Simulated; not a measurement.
# What r²SCAN and CCSD(T) cost for C5H2ClNSe

C5H2ClNSe (SMILES N#Cc1c[se]c(Cl)c1) has 10 atoms, and is taken here as neutral and with spin multiplicity 1. A run at the CCSD(T)/def2-SVP level (144 basis functions) needed 54 s, on 2 threads of an Arm Neoverse V2.

Neighbour distances include: C–Se 1.86 to 1.89 Å, C–Cl 1.72 Å, C–N 1.17 Å, C–C 1.38 to 1.44 Å. Single points, run with an electronic-structure code. Each run used 2 threads of an Arm Neoverse V2.

| Method | Basis | Energy (hartree) | Correlation energy (hartree) | Wall time | Notes |
| --- | --- | --- | --- | --- | --- |
| MP2 | def2-TZVPP (304 functions) | −3105.77321 | −1.42674 | 15 s | 20 frozen orbitals |
| CCSD(T) | def2-SVP (144 functions) | −3104.85602 | −1.24443 | 54 s | 20 frozen orbitals |

No ratio is drawn from the two times, since the runs differ in settings.

Another geometry was used too. Neighbour distances include: C–Se 1.85 to 1.88 Å, C–Cl 1.71 Å, C–N 1.15 Å, C–C 1.36 to 1.43 Å. Single point, run with an electronic-structure code. Settings: def2-SVP (144 functions); no search from other starts. r²SCAN-D4 took 3.3 s on 2 threads of an Arm Neoverse V2. Result: energy −3107.40667 hartree, HOMO–LUMO gap 3.98 eV.

The CCSD(T)/def2-SVP run was launched with `dft run input.yaml --threads 2 --pin off --max-ram 5220MiB --events-out events.jsonl --progress --plain --runs-dir runs`.

Each time is the wall time of a single run on a shared host, where other jobs can slow it. The times of the program are those of a development build of December 2026. Unless noted, its times include a search for a lower state from other starts. The results hold for the settings shown, and need not be converged.
